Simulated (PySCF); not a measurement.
# How long does PBE0 take for C7H7NO?

C7H7NO (SMILES Nc1ccccc1C=O) has 16 atoms, and is taken here as neutral and with spin multiplicity 1. An NMR calculation at the PBE0/pcSseg-1 level (188 basis functions) needed 34 s in PySCF, on 1 thread of an Intel Xeon Platinum 8488C (Sapphire Rapids). Every run below took under a minute.

Neighbour distances include: C–O 1.22 Å, C–N 1.35 Å, C–C 1.37 to 1.44 Å, N–H 1.00 to 1.01 Å. NMR calculations, computed with PySCF 2.14.0 (with in-house routines). Settings: density fitting.

| Method | Basis | Mean C shielding (ppm) | Mean H shielding (ppm) | HOMO–LUMO gap (eV) | Wall time | Hardware | Notes |
| --- | --- | --- | --- | --- | --- | --- | --- |
| B97-D | MINI (52 functions) | 113.5 | 23.13 | 2.82 | 8.4 s | 1 thread, Intel Xeon Platinum 8488C (Sapphire Rapids) |  |
| B3LYP | pcSseg-0 (95 functions) | 43.4 | 26.01 | 4.18 | 13 s | 1 thread, Arm Neoverse V1 | continuum solvent, chloroform; also field gradients and a triplet excitation |
| PBE0 | pcSseg-1 (188 functions) | 44.7 | 24.24 | 4.60 | 34 s | 1 thread, Intel Xeon Platinum 8488C (Sapphire Rapids) | also field gradients and a triplet excitation |

No ratio to B97-D/MINI is drawn for B3LYP/pcSseg-0 or PBE0/pcSseg-1, since the runs differ in hardware or settings.

Each time is the wall time of a single run on a host shared with other jobs, which makes it rough. The results hold for the settings shown, and need not be converged.
